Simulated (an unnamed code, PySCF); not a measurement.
The cost of calculations on AlH3O3

AlH3O3 (SMILES [OH][Al]([OH])[OH]) has 7 atoms, and is taken here as neutral and with spin multiplicity 1. A run at the CCSD(T)/def2-TZVPP level (177 basis functions) took 16 s in the unnamed code, on 4 threads of an AMD EPYC 7R13 (Zen 3).

Neighbour distances: Al–O 1.69 Å, O–H 0.96 Å. The geometry need not be a minimum. Single points, run with the unnamed code.

Method     Basis                       Energy (hartree)  Correlation energy (hartree)  HOMO–LUMO gap (eV)  Wall time  Hardware                                            Notes
LDA        def2-TZVPP (177 functions)  −467.52889        –                             –                   0.55 s     4 threads, AMD EPYC 7R13 (Zen 3)
PBE-D4     def2-TZVPP (177 functions)  −469.82629        –                             –                   0.76 s     4 threads, AMD EPYC 7R13 (Zen 3)
B97M-V     def2-TZVPP (177 functions)  −470.07000        –                             –                   2.3 s      4 threads, AMD EPYC 7R13 (Zen 3)
r²SCAN-D4  def2-TZVPP (177 functions)  −470.06854        –                             –                   1.3 s      4 threads, AMD EPYC 7R13 (Zen 3)
B3LYP-D4   def2-TZVPP (177 functions)  −470.23420        –                             –                   1.1 s      4 threads, AMD EPYC 7R13 (Zen 3)
PBE0-D4    def2-TZVPP (177 functions)  −469.84658        –                             8.59                1.1 s      4 threads, AMD EPYC 7R13 (Zen 3)
ωB97M-V    def2-TZVPP (177 functions)  −470.12342        –                             –                   2.9 s      4 threads, AMD EPYC 7R13 (Zen 3)
PBE-QIDH   def2-TZVPP (177 functions)  −469.73278        –                             –                   1.9 s      4 threads, AMD EPYC 7R13 (Zen 3)                    8 frozen orbitals
MP2        def2-QZVPP                  −469.44311        −0.86878                      –                   6.0 s      4 threads, Intel Xeon Platinum 8375C (Ice Lake)     8 frozen orbitals
RPA@PBE    def2-TZVPP (177 functions)  −469.72636        −1.21665                      –                   2.0 s      4 threads, AMD EPYC 7R13 (Zen 3)                    8 frozen orbitals
CCSD(T)    def2-TZVPP (177 functions)  −469.39151        −0.83617                      –                   16 s       4 threads, AMD EPYC 7R13 (Zen 3)                    8 frozen orbitals
CCSD(T)    def2-QZVPP                  −469.47363        −0.89930                      –                   3.2 s      1 × NVIDIA H100 + 4 threads, AMD EPYC 7R13 (Zen 3)  8 frozen orbitals

On like hardware and at like settings, CCSD(T)/def2-TZVPP took about 6.7 times as long as B97M-V/def2-TZVPP. No ratio to B97M-V/def2-TZVPP is drawn for the other higher levels, because of different hardware or settings or possibly different loads on the hosts. MP2/def2-QZVPP gives 97 % of the correlation energy of CCSD(T)/def2-QZVPP.

Another geometry was used too. Neighbour distances: Al–O 1.70 Å, O–H 0.96 Å. Single points, run with the unnamed code.

Method   Basis                       Energy (hartree)  Wall time  Hardware                                            Notes
PBE-D4   def2-TZVPP (177 functions)  −469.82660        1.4 s      2 threads, AMD EPYC 7R13 (Zen 3)                    also forces
PBE0-D4  def2-QZVPP                  −469.86881        1.8 s      1 × NVIDIA H100 + 2 threads, AMD EPYC 7R13 (Zen 3)  also forces
MP2      def2-QZVPP                  −469.44321        1.6 s      1 × NVIDIA H100 + 2 threads, AMD EPYC 7R13 (Zen 3)

No ratio to PBE-D4/def2-TZVPP is drawn for PBE0-D4/def2-QZVPP or MP2/def2-QZVPP, since the runs differ in hardware and settings.

Neighbour distances at the start: Al–O 1.78 Å, O–H 1.01 Å. Geometry optimisations, run with the unnamed code. Hardware for each run: 1 thread of an Arm Neoverse V1.

Method     Basis                    Energy (hartree)  Dipole (D)  Wall time
PBE        def2-SVP (75 functions)  −469.43102        2.79        17 s
r²SCAN-D4  6-31G (46 functions)     −469.81557        0.07        35 s
HF         def2-SVP (75 functions)  −468.16774        2.73        9.2 s
B3LYP-D4   6-31G (46 functions)     −469.97701        0.05        22 s

No ratio to PBE/def2-SVP is drawn for r²SCAN-D4/6-31G or B3LYP-D4/6-31G, since the runs differ in settings.

Neighbour distances: Al–O 1.69 Å, O–H 0.96 Å. Single points, run with PySCF 2.14.0. Settings: def2-TZVPP (177 functions); density fitting. Hardware for each run: 4 threads of an Intel Xeon Platinum 8375C (Ice Lake).

Method     Energy (hartree)  Correlation energy (hartree)  HOMO–LUMO gap (eV)  Notes
PBE-D4     −469.82639        –                             6.00
r²SCAN-D4  −470.06862        –                             6.93
ωB97M-V    −470.12349        –                             12.65
PBE-QIDH   −469.73270        –                             –                   8 frozen orbitals
MP2        −469.35737        −0.80214                      –                   8 frozen orbitals
CCSD(T)    −469.39204        −0.83682                      –                   8 frozen orbitals

MP2 gives 96 % of the correlation energy of CCSD(T).

The CCSD(T)/def2-TZVPP (unnamed code) run was launched with:
    dft run in.yaml --threads 4 --pin off --events-out ev --progress --plain --max-ram 46080MiB --backend cpu

Each time is the wall time of a single run on a host shared with other jobs, which makes it rough. Other jobs may have used the GPU too. The unnamed code was a development build of December 2026, and later builds may differ in speed. Unless noted, its times include a search for a lower state from other starts. Results belong to these settings; their convergence is not shown here.
